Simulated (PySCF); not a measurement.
# CuGeCl4: results and run times by method

CuGeCl4 has 6 atoms, and is taken here with a charge of +1 and with spin multiplicity 1. A run at the PBE0-D3(BJ)/def2-TZVP level (241 basis functions) needed 40 s in PySCF, on 1 thread of an Arm Neoverse N1.

Neighbour distances: Cu–Ge 3.12 Å, Ge–Cl 2.09 to 2.20 Å, Cu–Cl 2.38 Å. Single points, run with PySCF 2.14.0 (with in-house routines). Settings: def2-TZVP (241 functions); density fitting. Hardware for each run: 1 thread of an Arm Neoverse N1.
- BP86-D3(BJ): 66 s; energy −5559.01557 hartree, HOMO–LUMO gap 2.70 eV
- B97-2: 39 s; energy −5559.37759 hartree, HOMO–LUMO gap 5.37 eV
- LC-ωPBE: 69 s; energy −5557.30745 hartree, HOMO–LUMO gap 10.65 eV
- PBE0-D3(BJ): 40 s; energy −5557.20798 hartree, HOMO–LUMO gap 5.70 eV

With matching settings and hardware, PBE0-D3(BJ) took about 0.60 times as long as BP86-D3(BJ). A ratio under one can come from fewer iterations or a quieter host.

Times are wall-clock times, each measured once on a host shared with other jobs, which makes it rough. The results hold for the settings shown, and need not be converged.
